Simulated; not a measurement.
# C4H2BrFO at 2 levels of theory: results, times and hardware

C4H2BrFO (SMILES Fc1ccc(Br)o1) has 9 atoms, and is taken here as neutral and with spin multiplicity 3, which need not be its ground state. A run at the PBE0/def2-SVPD level (183 basis functions) took 25 s, on 2 threads of an Intel Xeon at 2.7 GHz. Every run below took under a minute.

Neighbour distances include: C–Br 1.86 Å, C–F 1.32 Å, C–O 1.35 to 1.37 Å, C–C 1.37 to 1.44 Å. Single point, computed with an electronic-structure code. Settings: def2-SVPD (183 functions); unrestricted. PBE0 took 25 s on 2 threads of an Intel Xeon at 2.7 GHz. Result: energy −2901.48705 hartree.

Another geometry was used too. Neighbour distances include: C–Br 1.86 Å, C–F 1.32 Å, C–O 1.34 to 1.35 Å, C–C 1.36 to 1.42 Å. Single point, computed with an electronic-structure code. Settings: def2-SVP (126 functions); unrestricted; no search from other starts. r²SCAN-D4 took 8.1 s on 2 threads of an Intel Xeon at 2.7 GHz. Result: energy −2901.93599 hartree.

The PBE0/def2-SVPD run was launched with `dft run input.yaml --threads 2 --pin off --max-ram 4350MiB --events-out events.jsonl --progress --plain --runs-dir runs`.

Times are wall-clock times, each measured once on a host shared with other jobs, which makes it rough. The program was a development build of December 2026, and later builds may differ in speed. Unless noted, its times include a search for a lower state from other starts. Results belong to these settings; their convergence is not shown here.
